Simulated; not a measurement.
# The cost of calculations on CH6BSn

CH6BSn has 9 atoms, and is taken here as neutral and with spin multiplicity 2. A run at the r²SCAN-D4/def2-SVP level (84 basis functions) needed 3.9 s, on 2 threads of an Intel Xeon at 2.5 GHz (Skylake/Cascade Lake). Every run below took under ten seconds.

Neighbour distances: B–C 1.39 Å, Sn–H 1.80 to 1.84 Å, C–H 1.08 Å, B–H 1.14 Å. No bond of normal length joins CH3B and SnH3, which come within 3.11 Å. Single points, computed with an electronic-structure code. Settings: unrestricted. Each one ran with 2 threads of an Intel Xeon at 2.5 GHz (Skylake/Cascade Lake).

| Method | Basis | Energy (hartree) | Wall time | Notes |
| --- | --- | --- | --- | --- |
| r²SCAN-D4 | def2-SVP (84 functions) | −280.68774 | 3.9 s | no search from other starts; core potential |
| HF | STO-3G (43 functions) | −6028.36911 | 1.9 s |  |

No cost ratio is given, since the runs differ in settings. ⟨S²⟩ of the unrestricted determinant reaches 0.93, against 0.75 for a pure spin state.

The r²SCAN-D4/def2-SVP run was launched with `dft run input.yaml --threads 2 --pin off --max-ram 4350MiB --events-out events.jsonl --progress --plain --runs-dir runs`.

Each time is the wall time of a single run on a shared host, where other jobs can slow it. The program was a development build of December 2026, and later builds may differ in speed. Unless noted, its times include a search for a lower state from other starts. Results belong to these settings; their convergence is not shown here.
